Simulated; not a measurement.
# Timings for RuSe2: PBE and r²SCAN

The system is a crystal of composition RuSe2. A run at the r²SCAN level (3 atoms, 12×12×8 k mesh) needed 30 s, on 1 thread of an Arm Neoverse V1.

Cell: 3 atoms, space group P-3m1, edges of 3.591, 3.591 and 5.414 Å, angles of 90°, 90° and 120°, 20.15 Å³ per atom. Single points with forces and stress, computed with an electronic-structure code. Settings: a 12×12×8 k mesh; no spin polarisation. Each run used 1 thread of an Arm Neoverse V1.
- PBE (plane waves to 420 eV with PAW): 9.6 s; no gap, pressure 0.0 GPa, largest force 0.001 eV/Å
- r²SCAN (plane waves to 500 eV with PAW): 30 s; no gap, pressure −1.8 GPa, largest force 0.186 eV/Å

No ratio is drawn from the two times, since the runs differ in settings.

The r²SCAN run was launched with `dft run input.yaml --threads 1 --pin off --max-ram 2560MiB --backend cpu --events-out ev --progress --plain --runs-dir out`.

Times are wall-clock times, each measured once on a host shared with other jobs, which makes it rough. The times of the program are those of a development build of December 2026. Results belong to these settings; their convergence is not shown here.
